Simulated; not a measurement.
# The cost of calculations on BSi2NH8

BSi2NH8 has 12 atoms, and is taken here as neutral and with spin multiplicity 1. A run at the CCSD(T)/def2-TZVPP level (258 basis functions) took 89 s, on 4 threads of an Arm Neoverse V2. Every run below took under five minutes.

Neighbour distances include: Si–N 1.68 Å, B–Si 1.89 to 2.05 Å, Si–H 1.49 to 1.50 Å, N–H 1.01 Å. Single points, computed with an electronic-structure code. Each run used 4 threads of an Arm Neoverse V2.

| Method | Basis | Energy (hartree) | Correlation energy (hartree) | HOMO–LUMO gap (eV) | Dipole (D) | Wall time | Notes |
| --- | --- | --- | --- | --- | --- | --- | --- |
| LDA | def2-TZVPP (258 functions) | −660.33248 | – | 3.69 | – | 1.1 s |  |
| BLYP-D4 | def2-TZVPP (258 functions) | −663.41356 | – | 3.73 | – | 2.0 s |  |
| B97M-V | def2-TZVPP (258 functions) | −663.30384 | – | 4.20 | – | 8.5 s |  |
| r²SCAN-D4 | def2-TZVPP (258 functions) | −663.34410 | – | 4.12 | 4.42 | 4.1 s | also forces |
| HSE06-D4 | def2-TZVPP (258 functions) | −663.08490 | – | 4.78 | – | 2.9 s |  |
| LC-ωPBE | def2-TZVPP (258 functions) | −663.20918 | – | 10.08 | – | 2.4 s |  |
| PBE0-D4 | def2-TZVPP (258 functions) | −663.10421 | – | 5.54 | – | 2.6 s |  |
| B2PLYP | def2-TZVPP (258 functions) | −663.12222 | – | – | – | 4.6 s | 12 frozen orbitals |
| MP2 | def2-QZVPP (494 functions) | −662.34616 | −0.63433 | – | – | 19 s | 12 frozen orbitals |
| RPA@PBE | def2-TZVPP (258 functions) | −662.71096 | −1.07501 | – | – | 4.4 s | 12 frozen orbitals |
| CCSD(T) | def2-TZVPP (258 functions) | −662.36597 | −0.67613 | – | – | 89 s | 12 frozen orbitals |

With matching settings and hardware, B2PLYP/def2-TZVPP took about 4.1 times as long as LDA/def2-TZVPP, RPA@PBE/def2-TZVPP about 4.0 times and CCSD(T)/def2-TZVPP about 81 times. No ratio to LDA/def2-TZVPP is drawn for r²SCAN-D4/def2-TZVPP or MP2/def2-QZVPP, since the runs differ in settings.

The CCSD(T)/def2-TZVPP run was launched with `dft run in.yaml --threads 4 --pin off --events-out ev --progress --plain --max-ram 10444MiB`.

Times are wall-clock times, each measured once on a shared host, where other jobs can slow it. The times of the program are those of a development build of December 2026. Unless noted, its times include a search for a lower state from other starts. Results belong to these settings; their convergence is not shown here.
